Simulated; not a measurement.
How long does r²SCAN take for NiCuN2I?

The system is a crystal of composition NiCuN2I. A run at the r²SCAN level (5 atoms, 12×12×4 k mesh) needed 2.1 min, on 1 thread of an AMD EPYC (Zen 3). Every run below took under ten minutes.

Cell: 5 atoms, space group P3m1, edges of 3.218, 3.218 and 10.415 Å, angles of 90°, 90° and 120°, 18.68 Å³ per atom. Single points with forces and stress, computed with an electronic-structure code. Settings: a 12×12×4 k mesh; no spin polarisation. Each one ran with 1 thread of an AMD EPYC (Zen 3).

Method  Basis        Gap (eV)  Pressure (GPa)  Largest force (eV/Å)  Wall time  Notes
PBE     PAW, 420 eV  none      0.0             0.002                 5.3 min    also bands on a path, DOS, Bader charges and populations
r²SCAN  PAW, 500 eV  none      −2.7            0.292                 2.1 min

No ratio is drawn from the two times, since the runs differ in settings.

The r²SCAN run was launched with:
    dft run input.yaml --threads 1 --pin off --max-ram 2560MiB --backend cpu --events-out ev --progress --plain --runs-dir out

Times are wall-clock times, each measured once on a host shared with other jobs, which makes it rough. The times of the program are those of a development build of December 2026. The results hold for the settings shown, and need not be converged.
